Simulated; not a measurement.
What PBE and HSE06 cost for Hf31InO63

The system is a supercell of composition Hf31InO63 with a charge of −1 per cell. A run at the HSE06 level (95 atoms, 1×1×1 shifted k mesh) needed 80 s, on one NVIDIA GB300 GPU and 8 threads of an Arm Neoverse V2. Every run below took under five minutes.

Cell: 95 atoms, edges of 10.192, 10.353 and 10.541 Å, angles of 90°, 99.6° and 90°, 11.54 Å³ per atom. Single points with forces, populations and analysis of states, computed with an electronic-structure code. Settings: a 1×1×1 shifted k mesh; no spin polarisation; symmetry off.

Method  Basis        Gap (eV)  Largest force (eV/Å)  Wall time  Hardware
PBE     PAW, 420 eV  2.86      0.226                 6.5 s      1 × NVIDIA H100 + 4 threads, AMD EPYC 7R13 (Zen 3)
r²SCAN  PAW, 500 eV  3.19      0.179                 8.0 s      1 × NVIDIA GB300 + 8 threads, Arm Neoverse V2
HSE06   PAW, 420 eV  3.94      0.256                 80 s       1 × NVIDIA GB300 + 8 threads, Arm Neoverse V2

No ratio to PBE is drawn for r²SCAN or HSE06, since the runs differ in hardware or settings. From PBE to HSE06 the gap goes from 2.86 to 3.94 eV.

The HSE06 run was launched with:
    dft run in.yaml --threads 8 --pin off --max-ram 118750MiB --runs-dir r --events-out ev --progress --plain --backend cuda --devices 0,

Times are wall-clock times, each measured once on a shared host, where other jobs can slow it. Other jobs may have used the GPU too. The times of the program are those of a development build of December 2026. Gaps lie between the cell's highest filled and lowest empty level on the k mesh. Results belong to these settings; their convergence is not shown here.
